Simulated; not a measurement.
# How long does r²SCAN take for NaP2HF2?

NaP2HF2 has 6 atoms, and is taken here as neutral and with spin multiplicity 1. A run at the r²SCAN-D4/def2-SVP level (84 basis functions) finished in 3.9 s, on 1 thread of an Arm Neoverse V1.

Neighbour distances: P–P 1.97 Å, Na–P 2.63 to 2.85 Å, P–F 1.69 Å, P–H 1.39 Å. Single points, run with an electronic-structure code. Each run used 1 thread of an Arm Neoverse V1.

| Method | Basis | Energy (hartree) | Wall time | Notes |
| --- | --- | --- | --- | --- |
| r²SCAN-D4 | def2-SVP (84 functions) | −1044.75691 | 3.9 s | no search from other starts |
| HF | STO-3G (38 functions) | −1030.15269 | 0.24 s |  |

No ratio is drawn from the two times, since the runs differ in settings.

The r²SCAN-D4/def2-SVP run was launched with `dft run input.yaml --threads 1 --pin off --max-ram 2610MiB --events-out events.jsonl --progress --plain --runs-dir runs`.

Each time is the wall time of a single run on a host shared with other jobs, which makes it rough. The program was a development build of December 2026, and later builds may differ in speed. Unless noted, its times include a search for a lower state from other starts. Results belong to these settings; their convergence is not shown here.
